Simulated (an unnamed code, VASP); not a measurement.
# La2ScAs3: results and run times by method

The system is a crystal of composition La2ScAs3. A relaxation of cell and atoms at the r²SCAN+rVV10 level (6 atoms, 8×8×8 k mesh) took 6.8 min in the unnamed code, on 2 threads of an Arm Neoverse V1.

Starting cell: 6 atoms, space group Immm, edges of 8.592 Å, angles of 153.3°, 146.3° and 43.5°, 26.22 Å³ per atom. Relaxation of cell and atoms, run with the unnamed code. Settings: plane waves to 500 eV with PAW; an 8×8×8 k mesh; no spin polarisation. r²SCAN+rVV10 took 6.8 min on 2 threads of an Arm Neoverse V1. Result: relaxed volume 27.13 Å³/atom, no gap.

The cell is the same as at the start above. Single point with forces, stress and fields on a grid, computed with VASP 6.6.1. Settings: plane waves to 500 eV with PAW (As, La, Sc_sv); a 6×6×6 k mesh; no spin polarisation; PBEsol. Result: no gap, pressure 0.1 GPa, largest force 0.017 eV/Å.

The r²SCAN+rVV10 run was launched with `dft run input.yaml --threads 2 --pin off --max-ram 2211MiB --backend cpu --events-out ev --progress --plain --runs-dir out`.

Each time is the wall time of a single run on a host shared with other jobs, which makes it rough. The times of the unnamed code are those of a development build of December 2026. The results hold for the settings shown, and need not be converged.
